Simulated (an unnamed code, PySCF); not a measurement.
The cost of calculations on CH3I3OSi

CH3I3OSi has 9 atoms, and is taken here as neutral and with spin multiplicity 1. A run at the CCSD(T)/def2-SVP level (139 basis functions) needed 4.5 min in PySCF, on 2 threads of an Intel Xeon 6975P-C (Granite Rapids). Every run below took under five minutes.

Neighbour distances: Si–I 2.41 to 2.44 Å, Si–O 1.62 Å, C–O 1.42 Å, C–H 1.09 Å. Single points, computed with PySCF 2.14.0. Settings: density fitting; core potential. Each run used 2 threads of an Intel Xeon 6975P-C (Granite Rapids).

Method     Basis                       Energy (hartree)  Correlation energy (hartree)  HOMO–LUMO gap (eV)  Dipole (D)  Wall time  Notes
PBE-D4     def2-TZVPP (296 functions)  −1297.67541       –                             3.74                1.48        39 s
SVWN5      def2-TZVPP (296 functions)  −1294.71697       –                             3.66                1.52        29 s
r²SCAN-D4  def2-TZVPP (296 functions)  −1298.24779       –                             4.24                1.57        50 s
B3LYP-D4   def2-TZVPP (296 functions)  −1298.30318       –                             5.15                1.55        27 s
PBE0-D4    def2-TZVPP (296 functions)  −1297.78497       –                             5.62                1.53        24 s
ωB97M-V    def2-TZVPP (296 functions)  −1297.87091       –                             9.50                1.58        2.0 min
PBE-QIDH   def2-TZVPP (296 functions)  −1297.21793       –                             –                   –           28 s       19 frozen orbitals
MP2        def2-TZVPP (296 functions)  −1295.63360       −2.01553                      –                   –           11 s       19 frozen orbitals
CCSD(T)    def2-SVP (139 functions)    −1294.17086       −0.83256                      –                   –           4.5 min    19 frozen orbitals

At the same numerical settings on the same kind of machine, ωB97M-V/def2-TZVPP took about 3.0 times as long as PBE-D4/def2-TZVPP, PBE-QIDH/def2-TZVPP about 0.71 times and MP2/def2-TZVPP about 0.28 times. A ratio under one can come from fewer iterations or a quieter host. No ratio to PBE-D4/def2-TZVPP is drawn for CCSD(T)/def2-SVP, since the runs differ in settings.

Another geometry was used too. Neighbour distances: Si–I 2.42 to 2.44 Å, Si–O 1.64 Å, C–O 1.41 Å, C–H 1.10 Å. Single points, run with the unnamed code. Settings: core potential. Each one ran with 8 threads of an Intel Xeon at 2.5 GHz (Skylake/Cascade Lake).

Method     Basis                     Energy (hartree)  Dipole (D)  Notes
PBE-D4     def2-TZVPP                −1297.67564       1.35        also forces
r²SCAN-D4  def2-TZVPP                −1298.24730       1.43        also forces
ωB97M-V    def2-TZVPP                −1297.86990       1.44        also forces
B2PLYP     def2-TZVPP                −1297.27254       –
MP2        def2-TZVPP                −1295.63283       –
CCSD(T)    def2-SVP (120 functions)  −1294.17172       –

The CCSD(T)/def2-SVP (PySCF) run was launched with:
    python input.py

Times are wall-clock times, each measured once on a host shared with other jobs, which makes it rough. The unnamed code was a development build of December 2026. The results hold for the settings shown, and need not be converged.
